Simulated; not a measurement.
# NbSi16N24 at 3 levels of theory: results, times and hardware

The system is a supercell of composition NbSi16N24 with a charge of −1 per cell. A run at the HSE06 level (41 atoms, 1×1×1 shifted k mesh) took 36 s, on 8 threads of an Intel Xeon 6975P-C (Granite Rapids), building on an earlier run.

Cell: 41 atoms, edges of 7.663, 7.663 and 8.778 Å, angles of 90°, 90° and 120°, 10.89 Å³ per atom. Single points with forces, run with an electronic-structure code. Settings: spin-polarised; total moment held. Each one ran with 8 threads of an Intel Xeon 6975P-C (Granite Rapids).

| Method | Basis | k mesh | Gap (eV) | Largest force (eV/Å) | Net moment (μB) | Wall time | Notes |
| --- | --- | --- | --- | --- | --- | --- | --- |
| PBE | PAW (an earlier set), 420 eV | 2×2×2 shifted | 0.29 | 0.189 | 2.00 | 9.8 s | started from an earlier run; also populations, field gradients and analysis of states |
| r²SCAN | PAW (an earlier set), 500 eV | 1×1×1 shifted | 0.62 | 0.375 | 2.00 | 7.5 s |  |
| HSE06 | PAW (an earlier set), 420 eV | 1×1×1 shifted | 1.32 | 0.857 | 2.00 | 36 s | started from an earlier run; also populations, field gradients and analysis of states |

No ratio to PBE is drawn for r²SCAN or HSE06, since the runs differ in settings. At one k point in this cell, the results of HSE06 may be off.

The HSE06 run was launched with `dft run input.yaml --threads 8 --pin off --max-ram 18841MiB --backend cpu --events-out ev --progress --plain --runs-dir out`.

Each time is the wall time of a single run on a host shared with other jobs, which makes it rough. The times of the program are those of a development build of December 2026. With spin, its times can include a search for a lower state. Gaps lie between the cell's highest filled and lowest empty level on the k mesh. The 1×1×1 mesh is coarse, and a denser one would cost more. The results hold for the settings shown, and need not be converged.
